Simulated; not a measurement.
# Timings for Zn5Se5: PBE and r²SCAN

The system is an interface cell of composition Zn5Se5. A relaxation of the atoms and part of the cell at the r²SCAN level (10 atoms, 9×9×2 k mesh) needed 36 s, on 4 threads of an Intel Xeon 6975P-C (Granite Rapids). Every run below took under five minutes.

Starting cell: 10 atoms, edges of 4.006, 4.006 and 16.356 Å, angles of 90°, 90° and 120°. Relaxation of the atoms and part of the cell, computed with an electronic-structure code. Further output: fields on a grid. Settings: plane waves to 500 eV with PAW (an earlier set); a 9×9×2 k mesh; no spin polarisation. r²SCAN took 36 s on 4 threads of an Intel Xeon 6975P-C (Granite Rapids). Result: gap 1.88 eV.

Another structure of this composition, at the start: 10 atoms, edges of 4.054, 4.054 and 16.549 Å, angles of 90°, 90° and 120°. Relaxation of the atoms and part of the cell, run with an electronic-structure code. Further output: fields on a grid. Settings: plane waves to 600 eV with PAW (an earlier set); a 9×9×2 k mesh; no spin polarisation. PBE took 65 s on 4 threads of an Arm Neoverse V2. Result: gap 1.16 eV.

The r²SCAN run was launched with `dft run input.yaml --threads 4 --pin off --max-ram 10240MiB --backend cpu --events-out ev --progress --plain --runs-dir out`.

Each time is the wall time of a single run on a host shared with other jobs, which makes it rough. The times of the program are those of a development build of December 2026. Gaps lie between the cell's highest filled and lowest empty level on the k mesh. Results belong to these settings; their convergence is not shown here.
